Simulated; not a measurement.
# C8H10N2Ni at 6 levels of theory: results, times and hardware

C8H10N2Ni has 21 atoms, and is taken here as neutral and with spin multiplicity 1. A run at the MP2/def2-SVP level (221 basis functions) finished in 3.4 s, on 4 threads of an AMD EPYC 9R45 (Zen 5), building on an earlier run.

Neighbour distances include: Ni–N 1.94 Å, Ni–C 1.82 Å, C–N 1.28 to 1.44 Å, C–C 1.22 to 1.45 Å. Single points, computed with an electronic-structure code. Settings: no search from other starts; started from an earlier run. Each one ran with 4 threads of an AMD EPYC 9R45 (Zen 5).
- PBE-D4 (def2-SVP, 221 functions): 1.6 s; energy −1927.32877 hartree, HOMO–LUMO gap 0.96 eV
- r²SCAN-D4 (def2-TZVP, 415 functions; also forces): 6.5 s; energy −1928.49552 hartree, HOMO–LUMO gap 1.20 eV, dipole 7.25 D
- HF (6-31G, 137 functions): 1.2 s; energy −1923.89077 hartree, HOMO–LUMO gap 8.01 eV
- B3LYP-D4 (6-31G, 137 functions): 1.7 s; energy −1928.31350 hartree, HOMO–LUMO gap 2.49 eV
- PBE0-D4 (def2-SVP, 221 functions): 2.9 s; energy −1927.31736 hartree, HOMO–LUMO gap 2.85 eV
- MP2 (def2-SVP, 221 functions; 15 frozen orbitals): 3.4 s; energy −1925.58213 hartree, correlation energy −1.81991 hartree

No ratio to PBE-D4/def2-SVP is drawn for the higher levels, because of different settings or a start from an earlier run.

The MP2/def2-SVP run was launched with `dft run in.yaml --threads 4 --pin off --events-out ev --progress --plain --max-ram 9574MiB`.

Each time is the wall time of a single run on a shared host, where other jobs can slow it. The program was a development build of December 2026, and later builds may differ in speed. Results belong to these settings; their convergence is not shown here.
